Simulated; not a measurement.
The cost of calculations on Hf31O63Cl

The system is a supercell of composition Hf31O63Cl with a charge of −2 per cell. A run at the HSE06 level (95 atoms, 1×1×1 k mesh) took 2.2 min, on one NVIDIA H100 GPU and 4 threads of an AMD EPYC 7R13 (Zen 3), building on an earlier run. Every run below took under five minutes.

Cell: 95 atoms, edges of 10.323, 10.425 and 10.705 Å, angles of 90°, 99.7° and 90°, 11.96 Å³ per atom. Single points with forces, computed with an electronic-structure code. Settings: a 1×1×1 k mesh; spin-polarised; total moment held. Hardware for each run: one NVIDIA H100 GPU and 4 threads of an AMD EPYC 7R13 (Zen 3).

Method  Basis                         Gap (eV)  Largest force (eV/Å)  Net moment (μB)  Wall time  Notes
PBE     PAW (an earlier set), 420 eV  0.40      0.017                 1.00             3.2 s      started from an earlier run
r²SCAN  PAW (an earlier set), 500 eV  0.77      0.571                 1.00             6.5 s
HSE06   PAW (an earlier set), 420 eV  1.89      1.078                 1.00             2.2 min    started from an earlier run; also populations, field gradients and analysis of states

No ratio to PBE is drawn for r²SCAN or HSE06, since the runs differ in settings. From PBE to HSE06 the gap goes from 0.40 to 1.89 eV.

Times are wall-clock times, each measured once on a shared host, where other jobs can slow it. Other jobs may have used the GPU too. The times of the program are those of a development build of December 2026. With spin, its times can include a search for a lower state. Gaps lie between the cell's highest filled and lowest empty level on the k mesh. The results hold for the settings shown, and need not be converged.
